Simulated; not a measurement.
P2S4: results and run times by method

P2S4 has 6 atoms, and is taken here with a charge of +1 and with spin multiplicity 2. A run at the CCSD(T)/def2-SVP level (108 basis functions) took 17 s, on 4 threads of an Arm Neoverse V1, building on an earlier run. Every run below took under a minute.

Neighbour distances: S–S 2.07 Å, P–S 1.94 to 2.16 Å. Single points, computed with an electronic-structure code. Settings: unrestricted; no search from other starts; started from an earlier run. Each one ran with 4 threads of an Arm Neoverse V1.

Method     Basis                      Energy (hartree)  Correlation energy (hartree)  Wall time  Notes
PBE-D4     def2-TZVP (222 functions)  −2274.36888       –                             6.0 s      also forces
r²SCAN-D4  def2-TZVP (222 functions)  −2275.16738       –                             14 s
B3LYP-D4   def2-TZVP (222 functions)  −2275.42797       –                             12 s
PBE0-D4    def2-TZVP (222 functions)  −2274.51661       –                             14 s
ωB97M-V    def2-TZVP (222 functions)  −2275.18996       –                             30 s
MP2        def2-TZVP (222 functions)  −2272.34951       −0.94398                      11 s       30 frozen orbitals
CCSD(T)    def2-SVP (108 functions)   −2271.41498       −0.82749                      17 s       30 frozen orbitals

No ratio to PBE-D4/def2-TZVP is drawn for the higher levels, since the runs differ in settings.

The CCSD(T)/def2-SVP run was launched with:
    dft run in.yaml --threads 4 --pin off --events-out ev --progress --plain --max-ram 4787MiB

Each time is the wall time of a single run on a host shared with other jobs, which makes it rough. The program was a development build of December 2026, and later builds may differ in speed. Results belong to these settings; their convergence is not shown here.
